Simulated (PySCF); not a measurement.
# The cost of calculations on C5H3NO2

C5H3NO2 (SMILES N#CC1C=CC(=O)O1) has 11 atoms, and is taken here as neutral and with spin multiplicity 1. An NMR calculation at the PBE0/pcSseg-1 level (151 basis functions) took 20 s in PySCF, on 1 thread of an Arm Neoverse V2. Every run below took under a minute.

Neighbour distances: C–O 1.19 to 1.41 Å, C–N 1.14 Å, C–C 1.33 to 1.51 Å, C–H 1.07 to 1.10 Å. NMR calculations, run with PySCF 2.14.0 (with in-house routines). Settings: pcSseg-1 (151 functions); density fitting. Hardware for each run: 1 thread of an Arm Neoverse V2.

| Method | Mean C shielding (ppm) | Mean H shielding (ppm) | HOMO–LUMO gap (eV) | Wall time | Notes |
| --- | --- | --- | --- | --- | --- |
| HCTH407 | 58.5 | 25.28 | 4.01 | 20 s |  |
| OPBE | 63.8 | 25.18 | 4.00 | 23 s | also field gradients and a triplet excitation |
| PBE0 | 56.7 | 25.26 | 6.57 | 20 s | also field gradients and fields on a grid |

No ratio to HCTH407 is drawn for PBE0, since the runs differ in settings.

Times are wall-clock times, each measured once on a shared host, where other jobs can slow it. Results belong to these settings; their convergence is not shown here.
